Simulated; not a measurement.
# Timings for BPH6O3: HF and r²SCAN

BPH6O3 (SMILES [BH3-]O[PH+](O)O) has 11 atoms, and is taken here as neutral and with spin multiplicity 1. A run at the r²SCAN-D4/def2-SVP level (104 basis functions) needed 1.6 s, on 2 threads of an Arm Neoverse V2. Every run below took under ten seconds.

Neighbour distances include: P–O 1.48 to 1.58 Å, B–O 1.67 Å, P–H 1.37 Å, O–H 0.96 to 0.97 Å. Single points, computed with an electronic-structure code. Each run used 2 threads of an Arm Neoverse V2.

| Method | Basis | Energy (hartree) | HOMO–LUMO gap (eV) | Wall time | Notes |
| --- | --- | --- | --- | --- | --- |
| r²SCAN-D4 | def2-SVP (104 functions) | −595.06372 | 7.17 | 1.6 s | no search from other starts |
| HF | STO-3G (35 functions) | −586.19731 | – | 0.59 s |  |

No ratio is drawn from the two times, since the runs differ in settings.

The r²SCAN-D4/def2-SVP run was launched with `dft run input.yaml --threads 2 --pin off --max-ram 5220MiB --events-out events.jsonl --progress --plain --runs-dir runs`.

Times are wall-clock times, each measured once on a host shared with other jobs, which makes it rough. The times of the program are those of a development build of December 2026. Unless noted, its times include a search for a lower state from other starts. The results hold for the settings shown, and need not be converged.
